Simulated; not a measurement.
# C8H20O4V at 5 levels of theory: results, times and hardware

C8H20O4V has 33 atoms, and is taken here as neutral and with spin multiplicity 2. A run at the RPA@PBE/def2-TZVP level (537 basis functions) took 14 s, on one NVIDIA H100 GPU and 2 threads of an AMD EPYC 7R13 (Zen 3), building on an earlier run.

Neighbour distances include: V–O 1.78 to 1.79 Å, V–C 2.85 to 2.86 Å, C–O 1.41 to 1.43 Å, C–C 1.53 Å. Single points, computed with an electronic-structure code. Settings: def2-TZVP (537 functions); unrestricted; no search from other starts; started from an earlier run. Each one ran with one NVIDIA H100 GPU and 2 threads of an AMD EPYC 7R13 (Zen 3).

| Method | Energy (hartree) | Correlation energy (hartree) | Dipole (D) | Wall time | Notes |
| --- | --- | --- | --- | --- | --- |
| PBE-D4 | −1561.25144 | – | 0.31 | 7.0 s | density fitting; also forces |
| r²SCAN-D4 | −1561.84272 | – | – | 9.5 s | density fitting |
| PBE0-D4 | −1561.27700 | – | – | 6.0 s | density fitting |
| MP2 | −1559.99456 | −2.75818 | – | 11 s | 17 frozen orbitals |
| RPA@PBE | −1561.43226 | −4.42642 | – | 14 s | 17 frozen orbitals |

No ratio to PBE-D4 is drawn for the higher levels, since the runs differ in settings.

The RPA@PBE run was launched with `dft run in.yaml --threads 2 --pin off --events-out ev --progress --plain --max-ram 32768MiB --backend cuda --devices 0, --max-vram 18GiB`.

Each time is the wall time of a single run on a host shared with other jobs, which makes it rough. Other jobs may have used the GPU too. The program was a development build of December 2026, and later builds may differ in speed. The results hold for the settings shown, and need not be converged.
